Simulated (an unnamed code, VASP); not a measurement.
# How long does r²SCAN take for W2MoS6?

The system is a crystal of composition W2MoS6. A relaxation of cell and atoms at the r²SCAN+rVV10 level (9 atoms, 6×6×4 k mesh) needed 2.1 min in the unnamed code, on 4 threads of an Arm Neoverse V1.

Starting cell: 9 atoms, space group C222, edges of 4.399, 4.399 and 7.819 Å, angles of 90°, 90° and 120.4°, 14.50 Å³ per atom. Relaxation of cell and atoms, run with the unnamed code. Further output: fields on a grid. Settings: plane waves to 500 eV with PAW; a 6×6×4 k mesh; no spin polarisation. r²SCAN+rVV10 took 2.1 min on 4 threads of an Arm Neoverse V1. Result: relaxed volume 15.14 Å³/atom, no gap.

The cell is the same as at the start above. Single point with forces and stress, computed with VASP 6.6.1. Settings: plane waves to 500 eV with PAW (Mo_sv, S, W_sv); a 6×6×4 k mesh; no spin polarisation; PBEsol with 1 MPI rank on an AMD EPYC (Zen 5). Result: no gap, pressure 0.3 GPa, largest force 0.008 eV/Å.

The r²SCAN+rVV10 run was launched with `dft run input.yaml --threads 4 --pin off --max-ram 4608MiB --backend cpu --events-out ev --progress --plain --runs-dir out`.

Each time is the wall time of a single run on a shared host, where other jobs can slow it. The unnamed code was a development build of December 2026, and later builds may differ in speed. The results hold for the settings shown, and need not be converged.
